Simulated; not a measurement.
# What PBE and CCSD(T) cost for P7

P7 has 7 atoms, and is taken here with a charge of +1 and with spin multiplicity 1. A run at the CCSD(T)/def2-SVP level (126 basis functions) needed 6.5 s, on 4 threads of an Arm Neoverse V2, building on an earlier run. Every run below took under a minute.

Neighbour distances: P–P 2.08 to 2.33 Å. No bond of normal length joins P3 and P4, which come within 2.79 Å. Single points, run with an electronic-structure code. Settings: no search from other starts; started from an earlier run. Each one ran with 4 threads of an Arm Neoverse V2.

| Method | Basis | Energy (hartree) | Correlation energy (hartree) | HOMO–LUMO gap (eV) | Wall time | Notes |
| --- | --- | --- | --- | --- | --- | --- |
| PBE-D4 | def2-TZVP (259 functions) | −2388.30249 | – | 2.33 | 3.7 s | also forces |
| r²SCAN-D4 | def2-TZVP (259 functions) | −2389.17433 | – | 2.53 | 7.5 s |  |
| PBE0-D4 | def2-TZVP (259 functions) | −2388.46551 | – | 3.86 | 8.0 s |  |
| ωB97X-V | def2-TZVP (259 functions) | −2388.92466 | – | 7.67 | 13 s |  |
| B2PLYP | def2-TZVP (259 functions) | −2388.47798 | – | – | 9.5 s | 35 frozen orbitals |
| MP2 | def2-TZVP (259 functions) | −2386.00772 | −1.02032 | – | 5.5 s | 35 frozen orbitals |
| CCSD(T) | def2-SVP (126 functions) | −2385.04034 | −0.90297 | – | 6.5 s | 35 frozen orbitals |

No ratio to PBE-D4/def2-TZVP is drawn for the higher levels, since the runs differ in settings.

The CCSD(T)/def2-SVP run was launched with `dft run in.yaml --threads 4 --pin off --events-out ev --progress --plain --max-ram 4787MiB`.

Each time is the wall time of a single run on a host shared with other jobs, which makes it rough. The times of the program are those of a development build of December 2026. Results belong to these settings; their convergence is not shown here.
